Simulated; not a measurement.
ZrGe2Si7NH14Cl3 at 10 levels of theory: results, times and hardware

ZrGe2Si7NH14Cl3 has 28 atoms, and is taken here as neutral and with spin multiplicity 1. A run at the CCSD(T)/def2-SVP level (290 basis functions) took 23 s, on one NVIDIA H100 GPU and 11 threads of an AMD EPYC 7R13 (Zen 3). Every run below took under a minute.

Neighbour distances include: Zr–Ge 3.35 Å, Ge–Ge 2.46 Å, Zr–Cl 2.34 to 2.36 Å, Zr–N 1.97 Å. Single points, run with an electronic-structure code. Settings: core potential. Each run used one NVIDIA H100 GPU and 11 threads of an AMD EPYC 7R13 (Zen 3).

Method     Basis                     Energy (hartree)  Dipole (D)  Wall time  Notes
LDA        def2-TZVPP                −7652.35377       3.09        6.2 s      also forces
PBE-D4     def2-TZVPP                −7669.58954       2.92        6.1 s      also forces
B97M-V     def2-TZVPP                −7670.20298       2.68        7.8 s      also forces
r²SCAN-D4  def2-TZVPP                −7671.56381       3.02        6.8 s      also forces
B3LYP-D4   def2-TZVPP                −7672.19924       2.98        6.7 s      also forces
PBE0-D4    def2-TZVPP                −7669.98559       3.00        7.3 s      also forces
ωB97M-V    def2-TZVPP                −7671.25764       2.96        10 s       also forces
B2PLYP     def2-TZVPP                −7669.70960       –           9.1 s
MP2        def2-TZVPP                −7663.90281       –           7.6 s
CCSD(T)    def2-SVP (290 functions)  −7661.80004       –           23 s

No ratio to PBE-D4/def2-TZVPP is drawn for the higher levels, because of different settings or a GPU on a shared host.

Times are wall-clock times, each measured once on a host shared with other jobs, which makes it rough. Other jobs may have used the GPU too. The program was a development build of December 2026, and later builds may differ in speed. Unless noted, its times include a search for a lower state from other starts. Results belong to these settings; their convergence is not shown here.
